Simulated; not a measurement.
# Timings for C2H3FSiZn: r²SCAN, CCSD(T) and more

C2H3FSiZn (SMILES C#[C][Zn][SiH2]F) has 8 atoms, and is taken here as neutral and with spin multiplicity 1. A run at the CCSD(T)/def2-SVP level (106 basis functions) finished in 50 s, on 2 threads of an AMD EPYC (Zen 3). Every run below took under a minute.

Neighbour distances include: Zn–Si 2.37 Å, Zn–C 1.90 Å, Si–F 1.64 Å, C–C 1.22 Å. Single points, run with an electronic-structure code. Hardware for each run: 2 threads of an AMD EPYC (Zen 3).

| Method | Basis | Energy (hartree) | Correlation energy (hartree) | HOMO–LUMO gap (eV) | Dipole (D) | Wall time | Notes |
| --- | --- | --- | --- | --- | --- | --- | --- |
| PBE0 | def2-TZVPD (235 functions) | −2246.25693 | – | 6.27 | 1.48 | 32 s | also forces |
| MP2 | def2-TZVPP (241 functions) | −2245.24622 | −1.50502 | – | – | 28 s | 13 frozen orbitals |
| CCSD(T) | def2-SVP (106 functions) | −2244.10498 | −0.93192 | – | – | 50 s | 13 frozen orbitals |

No ratio to PBE0/def2-TZVPD is drawn for MP2/def2-TZVPP or CCSD(T)/def2-SVP, since the runs differ in settings.

Another geometry was used too. Neighbour distances include: Zn–Si 2.37 Å, Zn–C 1.97 Å, Si–F 1.63 Å, C–C 1.21 Å. Single point, computed with an electronic-structure code. Settings: def2-SVP (106 functions); no search from other starts. r²SCAN-D4 took 6.3 s on 2 threads of an AMD EPYC (Zen 3). Result: energy −2246.10507 hartree.

The CCSD(T)/def2-SVP run was launched with `dft run input.yaml --threads 2 --pin off --max-ram 4350MiB --events-out events.jsonl --progress --plain --runs-dir runs`.

Each time is the wall time of a single run on a host shared with other jobs, which makes it rough. The program was a development build of December 2026, and later builds may differ in speed. Unless noted, its times include a search for a lower state from other starts. The results hold for the settings shown, and need not be converged.
